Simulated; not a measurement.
# GeSiNH6: results and run times by method

GeSiNH6 (SMILES [NH2+]=[GeH][SiH3]) has 9 atoms, and is taken here with a charge of +1 and with spin multiplicity 1. A run at the r²SCAN-D4/def2-SVP level (94 basis functions) finished in 0.70 s, on 2 threads of an Intel Xeon 6975P-C (Granite Rapids). Every run below took under ten seconds.

Neighbour distances include: Ge–Si 2.50 Å, Ge–N 1.76 Å, Ge–H 1.55 Å, Si–H 1.46 to 1.47 Å. Single points, run with an electronic-structure code. Each run used 2 threads of an Intel Xeon 6975P-C (Granite Rapids).

| Method | Basis | Energy (hartree) | HOMO–LUMO gap (eV) | Wall time | Notes |
| --- | --- | --- | --- | --- | --- |
| r²SCAN-D4 | def2-SVP (94 functions) | −2424.12544 | 4.61 | 0.70 s | no search from other starts |
| HF | STO-3G (38 functions) | −2394.44775 | – | 0.12 s |  |

No cost ratio is given, since the runs differ in settings.

The r²SCAN-D4/def2-SVP run was launched with `dft run input.yaml --threads 2 --pin off --max-ram 4350MiB --events-out events.jsonl --progress --plain --runs-dir runs`.

Times are wall-clock times, each measured once on a shared host, where other jobs can slow it. The program was a development build of December 2026, and later builds may differ in speed. Unless noted, its times include a search for a lower state from other starts. The results hold for the settings shown, and need not be converged.
